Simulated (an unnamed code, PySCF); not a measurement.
# What r²SCAN and CCSD(T) cost for C5H7PSi

C5H7PSi (SMILES [SiH3]c1ccpcc1) has 14 atoms, and is taken here as neutral and with spin multiplicity 1. A run at the CCSD(T)/def2-SVP level (141 basis functions) needed 22 s in the unnamed code, on 4 threads of an Arm Neoverse V1.

Neighbour distances include: C–P 1.74 Å, Si–C 1.89 Å, C–C 1.39 to 1.41 Å, Si–H 1.49 Å. Single points, run with the unnamed code. Each one ran with 4 threads of an Arm Neoverse V1.
- MP2 (def2-TZVPP, 337 functions; 15 frozen orbitals): 11 s; energy −824.21629 hartree, correlation energy −1.06285 hartree
- CCSD(T) (def2-SVP, 141 functions; 15 frozen orbitals): 22 s; energy −823.69147 hartree, correlation energy −0.96765 hartree

No cost ratio is given, since the runs differ in settings.

Another geometry was used too. Neighbour distances include: C–P 1.73 to 1.74 Å, Si–C 1.89 Å, C–C 1.38 to 1.39 Å, Si–H 1.46 to 1.47 Å. NMR calculation with field gradients, computed with PySCF 2.14.0 (with in-house routines). Settings: pcSseg-1 (168 functions); density fitting; continuum solvent, chloroform. LC-ωPBE result: mean C shielding 33.2 ppm, mean H shielding 24.59 ppm, HOMO–LUMO gap 9.74 eV.

Another geometry was used too. Neighbour distances include: C–P 1.73 Å, Si–C 1.89 Å, C–C 1.38 to 1.39 Å, Si–H 1.46 to 1.47 Å. Single point, computed with the unnamed code. Settings: def2-SVP (141 functions); no search from other starts. r²SCAN-D4 took 2.6 s on 2 threads of an Intel Xeon Platinum 8375C (Ice Lake). Result: energy −825.06268 hartree, HOMO–LUMO gap 4.14 eV.

The CCSD(T)/def2-SVP run was launched with `dft run input.yaml --threads 4 --pin off --max-ram 7830MiB --events-out events.jsonl --progress --plain --runs-dir runs`.

Times are wall-clock times, each measured once on a shared host, where other jobs can slow it. The times of the unnamed code are those of a development build of December 2026. Unless noted, its times include a search for a lower state from other starts. Results belong to these settings; their convergence is not shown here.
